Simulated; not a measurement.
# The cost of calculations on LiSiNH2O

LiSiNH2O (SMILES [Li][O][Si]N) has 6 atoms, and is taken here as neutral and with spin multiplicity 1. A run at the CCSD(T)/def2-TZVPP level (151 basis functions) needed 26 s, on 1 thread of an Arm Neoverse V2.

Neighbour distances: Si–O 1.63 Å, Si–N 1.74 Å, Li–O 1.62 Å, N–H 1.01 to 1.02 Å. Single points, computed with an electronic-structure code. Each run used 1 thread of an Arm Neoverse V2.
- PBE0 (def2-TZVPD, 155 functions; also forces): 3.9 s; energy −428.07077 hartree, HOMO–LUMO gap 3.86 eV, dipole 6.90 D
- CCSD(T) (def2-TZVPP, 151 functions; 7 frozen orbitals): 26 s; energy −427.66361 hartree, correlation energy −0.64128 hartree

No cost ratio is given, since the runs differ in settings.

Another geometry was used too. Neighbour distances: Si–O 1.57 Å, Si–N 1.73 Å, Li–O 1.60 Å, N–H 1.01 to 1.02 Å. Single point, computed with an electronic-structure code. Settings: def2-SVP (65 functions); no search from other starts. r²SCAN-D4 took 1.4 s on 1 thread of an Arm Neoverse V2. Result: energy −427.97288 hartree.

The CCSD(T)/def2-TZVPP run was launched with `dft run input.yaml --threads 1 --pin off --max-ram 2610MiB --events-out events.jsonl --progress --plain --runs-dir runs`.

Times are wall-clock times, each measured once on a shared host, where other jobs can slow it. The program was a development build of December 2026, and later builds may differ in speed. Unless noted, its times include a search for a lower state from other starts. Results belong to these settings; their convergence is not shown here.
